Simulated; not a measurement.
# The cost of calculations on SiN2H9F

SiN2H9F has 13 atoms, and is taken here as neutral and with spin multiplicity 1. A run at the CCSD(T)/def2-TZVPP level (261 basis functions) took 96 s, on 8 threads of an Arm Neoverse V2. Every run below took under five minutes.

Neighbour distances: Si–F 1.91 Å, Si–N 1.82 Å, Si–H 1.49 to 1.53 Å, N–H 1.01 to 1.11 Å. No bond of normal length joins SiNH5F and NH4, which come within 1.48 Å. The geometry comes from a search for a transition state. Single points, run with an electronic-structure code. Each run used 8 threads of an Arm Neoverse V2.

| Method | Basis | Energy (hartree) | Correlation energy (hartree) | HOMO–LUMO gap (eV) | Wall time | Notes |
| --- | --- | --- | --- | --- | --- | --- |
| LDA | def2-TZVPP (261 functions) | −501.63195 | – | – | 0.75 s |  |
| PBE-D4 | def2-TZVPP (261 functions) | −504.00252 | – | – | 1.1 s |  |
| B97M-V | def2-TZVPP (261 functions) | −504.25287 | – | – | 4.7 s |  |
| r²SCAN-D4 | def2-TZVPP (261 functions) | −504.25688 | – | – | 2.3 s |  |
| HF | STO-3G (33 functions) | −496.21898 | – | – | 0.10 s |  |
| B3LYP-D4 | def2-TZVPP (261 functions) | −504.43206 | – | – | 1.5 s |  |
| PBE0-D4 | def2-TZVPP (261 functions) | −504.03999 | – | 6.54 | 1.7 s |  |
| ωB97M-V | def2-TZVPP (261 functions) | −504.27131 | – | – | 4.4 s |  |
| PBE-QIDH | def2-TZVPP (261 functions) | −503.92670 | – | – | 3.1 s | 8 frozen orbitals |
| MP2 | def2-QZVPP (511 functions) | −503.59372 | −0.95796 | – | 14 s | 8 frozen orbitals |
| RPA@PBE | def2-TZVPP (261 functions) | −504.01292 | −1.45375 | – | 3.3 s | 8 frozen orbitals |
| CCSD(T) | def2-TZVPP (261 functions) | −503.57527 | −0.95890 | – | 96 s | 8 frozen orbitals |

With matching settings and hardware, PBE-QIDH/def2-TZVPP took about 2.7 times as long as PBE-D4/def2-TZVPP, RPA@PBE/def2-TZVPP about 2.9 times and CCSD(T)/def2-TZVPP about 83 times. No ratio to PBE-D4/def2-TZVPP is drawn for MP2/def2-QZVPP, since the runs differ in settings.

The CCSD(T)/def2-TZVPP run was launched with `dft run in.yaml --threads 8 --pin off --events-out ev --progress --plain --max-ram 19148MiB`.

Each time is the wall time of a single run on a host shared with other jobs, which makes it rough. The times of the program are those of a development build of December 2026. Unless noted, its times include a search for a lower state from other starts. Results belong to these settings; their convergence is not shown here.
